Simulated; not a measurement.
# The cost of calculations on CH7AlBeSi

CH7AlBeSi (SMILES [BeH][SiH2][CH2][AlH2]) has 11 atoms, and is taken here as neutral and with spin multiplicity 1. A run at the r²SCAN-D4/def2-SVP level (94 basis functions) finished in 1.8 s, on 2 threads of an Arm Neoverse V1. Every run below took under ten seconds.

Neighbour distances include: Si–C 1.95 Å, Al–C 1.97 Å, Be–Si 2.10 Å, Si–H 1.49 Å. Single points, computed with an electronic-structure code. Each run used 2 threads of an Arm Neoverse V1.

| Method | Basis | Energy (hartree) | Wall time | Notes |
| --- | --- | --- | --- | --- |
| r²SCAN-D4 | def2-SVP (94 functions) | −588.61659 | 1.8 s | no search from other starts |
| HF | STO-3G (35 functions) | −580.48940 | 0.14 s |  |

No ratio is drawn from the two times, since the runs differ in settings.

The r²SCAN-D4/def2-SVP run was launched with `dft run input.yaml --threads 2 --pin off --max-ram 4350MiB --events-out events.jsonl --progress --plain --runs-dir runs`.

Each time is the wall time of a single run on a shared host, where other jobs can slow it. The times of the program are those of a development build of December 2026. Unless noted, its times include a search for a lower state from other starts. The results hold for the settings shown, and need not be converged.
